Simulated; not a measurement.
# How long does CCSD(T) take for Cu2I?

Cu2I has 3 atoms, and is taken here as neutral and with spin multiplicity 2. A run at the CCSD(T)/def2-TZVP level (140 basis functions) took 36 s, on 4 threads of an Arm Neoverse V2, building on an earlier run.

Neighbour distances: Cu–I 2.55 Å, Cu–Cu 2.31 Å. Single points, computed with an electronic-structure code. Settings: def2-TZVP (140 functions); unrestricted; no search from other starts; core potential; started from an earlier run. Each run used 4 threads of an Arm Neoverse V2.

| Method | Energy (hartree) | Correlation energy (hartree) | Wall time | Notes |
| --- | --- | --- | --- | --- |
| PBE-D4 | −3578.31881 | – | 2.6 s |  |
| r²SCAN-D4 | −3578.89773 | – | 6.5 s |  |
| HF | −3574.58367 | – | 2.3 s |  |
| BHLYP-D4 | −3578.63959 | – | 4.8 s |  |
| HSE06-D4 | −3578.32664 | – | 4.2 s |  |
| LC-ωPBE | −3578.41058 | – | 3.8 s |  |
| RPA@PBE | −3576.12860 | −1.65851 | 5.5 s | 22 frozen orbitals |
| CCSD(T) | −3575.82399 | −1.24031 | 36 s | 22 frozen orbitals |

No ratio to PBE-D4 is drawn for the higher levels, because of different settings or a start from an earlier run.

The CCSD(T) run was launched with `dft run in.yaml --threads 4 --pin off --events-out ev --progress --plain --max-ram 3916MiB`.

Times are wall-clock times, each measured once on a shared host, where other jobs can slow it. The program was a development build of December 2026, and later builds may differ in speed. The results hold for the settings shown, and need not be converged.
